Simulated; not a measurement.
The cost of calculations on Sr3Te3

Sr3Te3 has 6 atoms, and is taken here with a charge of −1 and with spin multiplicity 2. A run at the MP2/def2-TZVPD level (276 basis functions) finished in 19 s, on 4 threads of an Arm Neoverse V2, building on an earlier run. Every run below took under a minute.

Neighbour distances: Sr–Te 3.06 to 3.32 Å, Sr–Sr 3.98 to 4.37 Å. Single points, run with an electronic-structure code. Settings: def2-TZVPD (276 functions); unrestricted; no search from other starts; core potential; started from an earlier run. Each one ran with 4 threads of an Arm Neoverse V2.

Method     Energy (hartree)  Correlation energy (hartree)  Wall time  Notes
BLYP-D4    −896.35148        –                             12 s
PBE-D4     −896.59750        –                             11 s       also forces
r²SCAN-D4  −896.97774        –                             26 s
LC-ωPBE    −896.76461        –                             21 s
PBE0-D4    −896.63985        –                             21 s
MP2        −894.38290        −1.89375                      19 s       12 frozen orbitals

No ratio to PBE-D4 is drawn for the higher levels, since the runs differ in settings.

The MP2 run was launched with:
    dft run in.yaml --threads 4 --pin off --events-out ev --progress --plain --max-ram 4787MiB

Times are wall-clock times, each measured once on a shared host, where other jobs can slow it. The program was a development build of December 2026, and later builds may differ in speed. Results belong to these settings; their convergence is not shown here.
